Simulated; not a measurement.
# AlHS2O: results and run times by method

AlHS2O has 5 atoms, and is taken here as neutral and with spin multiplicity 3, which need not be its ground state. A run at the r²SCAN-D4/def2-SVP level (73 basis functions) needed 6.0 s, on 1 thread of an Intel Xeon at 2.5 GHz (Skylake/Cascade Lake). Every run below took under ten seconds.

Neighbour distances: S–S 1.92 Å, Al–O 1.62 Å, O–H 0.97 Å. No bond of normal length joins AlHO and S2, which come within 2.12 Å. Single points, computed with an electronic-structure code. Settings: unrestricted. Each one ran with 1 thread of an Intel Xeon at 2.5 GHz (Skylake/Cascade Lake).

| Method | Basis | Energy (hartree) | Wall time | Notes |
| --- | --- | --- | --- | --- |
| r²SCAN-D4 | def2-SVP (73 functions) | −1114.14810 | 6.0 s | no search from other starts |
| HF | STO-3G (33 functions) | −1099.72466 | 5.7 s |  |

No ratio is drawn from the two times, since the runs differ in settings.

The r²SCAN-D4/def2-SVP run was launched with `dft run input.yaml --threads 1 --pin off --max-ram 2610MiB --events-out events.jsonl --progress --plain --runs-dir runs`.

Times are wall-clock times, each measured once on a host shared with other jobs, which makes it rough. The program was a development build of December 2026, and later builds may differ in speed. Unless noted, its times include a search for a lower state from other starts. The results hold for the settings shown, and need not be converged.
